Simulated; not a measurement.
# CH3GaS at 3 levels of theory: results, times and hardware

CH3GaS (SMILES [CH2][Ga+][SH]) has 6 atoms, and is taken here with a charge of +1 and with spin multiplicity 2. A run at the CCSD(T)/def2-SVP level (79 basis functions) finished in 13 s, on 1 thread of an Intel Xeon Platinum 8259CL (Cascade Lake).

Neighbour distances: Ga–S 2.14 Å, Ga–C 1.89 Å, S–H 1.36 Å, C–H 1.09 Å. Single points, computed with an electronic-structure code. Settings: unrestricted. Each one ran with 1 thread of an Intel Xeon Platinum 8259CL (Cascade Lake).

| Method | Basis | Energy (hartree) | Correlation energy (hartree) | Wall time | Notes |
| --- | --- | --- | --- | --- | --- |
| MP2 | def2-TZVPP (163 functions) | −2360.67248 | −0.51152 | 6.9 s | 15 frozen orbitals |
| CCSD(T) | def2-SVP (79 functions) | −2360.20291 | −0.47443 | 13 s | 15 frozen orbitals |

No ratio is drawn from the two times, since the runs differ in settings.

Another geometry was used too. Neighbour distances: Ga–S 2.23 Å, Ga–C 2.00 Å, S–H 1.35 Å, C–H 1.09 Å. Single point, run with an electronic-structure code. Settings: def2-SVP (79 functions); unrestricted; no search from other starts. r²SCAN-D4 took 3.9 s on 1 thread of an Intel Xeon Platinum 8259CL (Cascade Lake). Result: energy −2362.18173 hartree.

The CCSD(T)/def2-SVP run was launched with `dft run input.yaml --threads 1 --pin off --max-ram 2610MiB --events-out events.jsonl --progress --plain --runs-dir runs`.

Times are wall-clock times, each measured once on a host shared with other jobs, which makes it rough. The program was a development build of December 2026, and later builds may differ in speed. Unless noted, its times include a search for a lower state from other starts. The results hold for the settings shown, and need not be converged.
